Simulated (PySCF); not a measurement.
# C5H4F2O at 2 levels of theory: results, times and hardware

C5H4F2O (SMILES O=C=C(C=CF)CF) has 12 atoms, and is taken here as neutral and with spin multiplicity 1. A TDDFT calculation at the PBE0/def2-SVPD level (201 basis functions) took 27 s in PySCF, on 1 thread of an Arm Neoverse V1. Every run below took under a minute.

Neighbour distances: C–F 1.34 to 1.38 Å, C–O 1.16 Å, C–C 1.31 to 1.51 Å, C–H 1.08 to 1.09 Å. TDDFT calculation with polarisability, computed with PySCF 2.14.0 (with in-house routines). Settings: def2-SVPD (201 functions); density fitting. PBE0 (6 singlets and 2 triplets) took 27 s on 1 thread of an Arm Neoverse V1. Result: lowest singlet excitation 3.25 eV, HOMO–LUMO gap 5.03 eV.

Another geometry was used too. Neighbour distances: C–F 1.33 to 1.38 Å, C–O 1.16 Å, C–C 1.33 to 1.50 Å, C–H 1.09 to 1.10 Å. TDDFT calculation with polarisability, run with PySCF 2.14.0 (with in-house routines). Settings: def2-SVPD (201 functions); density fitting; continuum solvent, chloroform. B3LYP (6 singlets) took 21 s on 1 thread of an AMD EPYC 7R43 (Zen 3). Result: lowest singlet excitation 3.20 eV, HOMO–LUMO gap 4.60 eV.

Each time is the wall time of a single run on a host shared with other jobs, which makes it rough. The results hold for the settings shown, and need not be converged.
